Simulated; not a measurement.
# How long does CCSD(T) take for C4H4BF3?

C4H4BF3 (SMILES FB(F)C1=CC(F)C1) has 12 atoms, and is taken here as neutral and with spin multiplicity 1. A run at the CCSD(T)/def2-SVP level (132 basis functions) needed 23 s, on 4 threads of an Arm Neoverse V2. Every run below took under a minute.

Neighbour distances include: C–F 1.37 Å, B–F 1.32 Å, C–C 1.35 to 1.56 Å, B–C 1.55 Å. Single points, computed with an electronic-structure code. Each run used 4 threads of an Arm Neoverse V2.

| Method | Basis | Energy (hartree) | Correlation energy (hartree) | Wall time | Notes |
| --- | --- | --- | --- | --- | --- |
| MP2 | def2-TZVPP (304 functions) | −478.54766 | −1.46660 | 6.6 s | 8 frozen orbitals |
| CCSD(T) | def2-SVP (132 functions) | −477.73148 | −1.22448 | 23 s | 8 frozen orbitals |

No ratio is drawn from the two times, since the runs differ in settings.

Another geometry was used too. Neighbour distances include: C–F 1.37 Å, B–F 1.32 Å, C–C 1.35 to 1.55 Å, B–C 1.54 Å. Single point, run with an electronic-structure code. Settings: def2-SVP (132 functions); no search from other starts. r²SCAN-D4 took 1.3 s on 4 threads of an Arm Neoverse V2. Result: energy −478.68323 hartree.

The CCSD(T)/def2-SVP run was launched with `dft run input.yaml --threads 4 --pin off --max-ram 7830MiB --events-out events.jsonl --progress --plain --runs-dir runs`.

Each time is the wall time of a single run on a shared host, where other jobs can slow it. The times of the program are those of a development build of December 2026. Unless noted, its times include a search for a lower state from other starts. Results belong to these settings; their convergence is not shown here.
